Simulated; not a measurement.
# What PBE and CCSD(T) cost for CH7IN2OZr

CH7IN2OZr has 13 atoms, and is taken here with a charge of +1 and with spin multiplicity 2. A run at the CCSD(T)/def2-TZVPP level (328 basis functions) took 4.7 min, on one NVIDIA H100 GPU and 2 threads of an AMD EPYC 7R13 (Zen 3). Every run below took under five minutes.

Neighbour distances include: Zr–I 2.78 Å, Zr–O 1.90 Å, Zr–N 2.02 to 2.03 Å, C–O 1.39 Å. Single points, run with an electronic-structure code. Settings: unrestricted; core potential. Each one ran with one NVIDIA H100 GPU and 2 threads of an AMD EPYC 7R13 (Zen 3).

| Method | Basis | Energy (hartree) | Correlation energy (hartree) | Wall time | Notes |
| --- | --- | --- | --- | --- | --- |
| PBE-D4 | def2-TZVPP (328 functions) | −571.56894 | – | 37 s |  |
| r²SCAN-D4 | def2-TZVPP (328 functions) | −571.84229 | – | 36 s |  |
| B3LYP-D4 | def2-TZVPP (328 functions) | −571.95070 | – | 30 s |  |
| PBE0-D4 | def2-TZVPP (328 functions) | −571.56080 | – | 25 s |  |
| ωB97M-V | def2-TZVPP (328 functions) | −571.60530 | – | 40 s |  |
| B2PLYP | def2-TZVPP (328 functions) | −571.38653 | – | 28 s | 8 frozen orbitals |
| MP2 | def2-QZVPP (601 functions) | −570.86213 | −1.92333 | 57 s | 8 frozen orbitals |
| CCSD(T) | def2-TZVPP (328 functions) | −570.63917 | −1.71622 | 4.7 min | 8 frozen orbitals |

No ratio to PBE-D4/def2-TZVPP is drawn for the higher levels, because of different settings or searches for a lower state. The T1 diagnostic reaches 0.060, so coupled cluster is less dependable here than usual. A busy host probably lengthened these runs.

The CCSD(T)/def2-TZVPP run was launched with `dft run in.yaml --threads 2 --pin off --events-out ev --progress --plain --max-ram 32768MiB --backend cuda --devices 0, --max-vram 18GiB`.

Times are wall-clock times, each measured once on a host shared with other jobs, which makes it rough. Other jobs may have used the GPU too. The program was a development build of December 2026, and later builds may differ in speed. Unless noted, its times include a search for a lower state from other starts. The results hold for the settings shown, and need not be converged.
